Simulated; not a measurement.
# How long does r²SCAN take for C3H11NOSi?

C3H11NOSi (SMILES CCO[SiH2]NC) has 17 atoms, and is taken here as neutral and with spin multiplicity 1. A run at the r²SCAN-D4/def2-SVP level (143 basis functions) took 1.9 s, on 4 threads of an Arm Neoverse V1.

Neighbour distances include: Si–O 1.62 Å, Si–N 1.72 Å, C–O 1.40 Å, C–N 1.44 Å. Single points, computed with an electronic-structure code. Each run used 4 threads of an Arm Neoverse V1.

| Method | Basis | Energy (hartree) | Wall time | Notes |
| --- | --- | --- | --- | --- |
| r²SCAN-D4 | def2-SVP (143 functions) | −539.99716 | 1.9 s | no search from other starts |
| HF | STO-3G (45 functions) | −531.84274 | 0.16 s |  |

No ratio is drawn from the two times, since the runs differ in settings.

The r²SCAN-D4/def2-SVP run was launched with `dft run input.yaml --threads 4 --pin off --max-ram 7830MiB --events-out events.jsonl --progress --plain --runs-dir runs`.

Each time is the wall time of a single run on a shared host, where other jobs can slow it. The program was a development build of December 2026, and later builds may differ in speed. Unless noted, its times include a search for a lower state from other starts. The results hold for the settings shown, and need not be converged.
